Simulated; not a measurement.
# How long does CCSD(T) take for InAlH2F2?

InAlH2F2 has 6 atoms, and is taken here as neutral and with spin multiplicity 1. A run at the CCSD(T)/def2-TZVP level (161 basis functions) took 25 s, on 2 threads of an Intel Xeon Platinum 8259CL (Cascade Lake). Every run below took under a minute.

Neighbour distances: In–Al 3.21 Å, In–F 2.28 Å, Al–F 1.79 Å, Al–H 1.59 Å. Single points, run with an electronic-structure code. Settings: core potential. Each run used 2 threads of an Intel Xeon Platinum 8259CL (Cascade Lake).

| Method | Basis | Energy (hartree) | Correlation energy (hartree) | HOMO–LUMO gap (eV) | Dipole (D) | Wall time | Notes |
| --- | --- | --- | --- | --- | --- | --- | --- |
| PBE0 | def2-TZVPD (197 functions) | −633.42894 | – | 5.51 | 4.66 | 8.1 s | also forces |
| CCSD(T) | def2-TZVP (161 functions) | −632.35201 | −0.89042 | – | – | 25 s | 11 frozen orbitals |

No cost ratio is given, since the runs differ in settings.

The CCSD(T)/def2-TZVP run was launched with `dft run input.yaml --threads 2 --pin off --max-ram 4350MiB --events-out events.jsonl --progress --plain --runs-dir runs`.

Each time is the wall time of a single run on a shared host, where other jobs can slow it. The program was a development build of December 2026, and later builds may differ in speed. Unless noted, its times include a search for a lower state from other starts. Results belong to these settings; their convergence is not shown here.
